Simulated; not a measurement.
# Timings for C2H5AlF2O: r²SCAN, CCSD(T) and more

C2H5AlF2O has 11 atoms, and is taken here as neutral and with spin multiplicity 1. A run at the CCSD(T)/def2-SVP level (113 basis functions) needed 14 s, on 2 threads of an Intel Xeon Platinum 8259CL (Cascade Lake). Every run below took under a minute.

Neighbour distances include: Al–F 1.67 Å, Al–O 1.94 Å, Al–C 1.98 Å, C–O 1.47 Å. Single points, computed with an electronic-structure code. Each run used 2 threads of an Intel Xeon Platinum 8259CL (Cascade Lake).
- MP2 (def2-TZVPP, 267 functions; 10 frozen orbitals): 9.3 s; energy −595.81585 hartree, correlation energy −1.16301 hartree
- CCSD(T) (def2-SVP, 113 functions; 10 frozen orbitals): 14 s; energy −595.08841 hartree, correlation energy −0.95619 hartree

No ratio is drawn from the two times, since the runs differ in settings.

Another geometry was used too. Neighbour distances include: Al–F 1.65 Å, Al–O 1.91 Å, Al–C 2.03 Å, C–O 1.45 Å. Single point, run with an electronic-structure code. Settings: def2-SVP (113 functions); no search from other starts. r²SCAN-D4 took 2.2 s on 2 threads of an Intel Xeon Platinum 8259CL (Cascade Lake). Result: energy −596.19116 hartree, HOMO–LUMO gap 7.15 eV.

The CCSD(T)/def2-SVP run was launched with `dft run input.yaml --threads 2 --pin off --max-ram 5220MiB --events-out events.jsonl --progress --plain --runs-dir runs`.

Times are wall-clock times, each measured once on a host shared with other jobs, which makes it rough. The program was a development build of December 2026, and later builds may differ in speed. Unless noted, its times include a search for a lower state from other starts. Results belong to these settings; their convergence is not shown here.
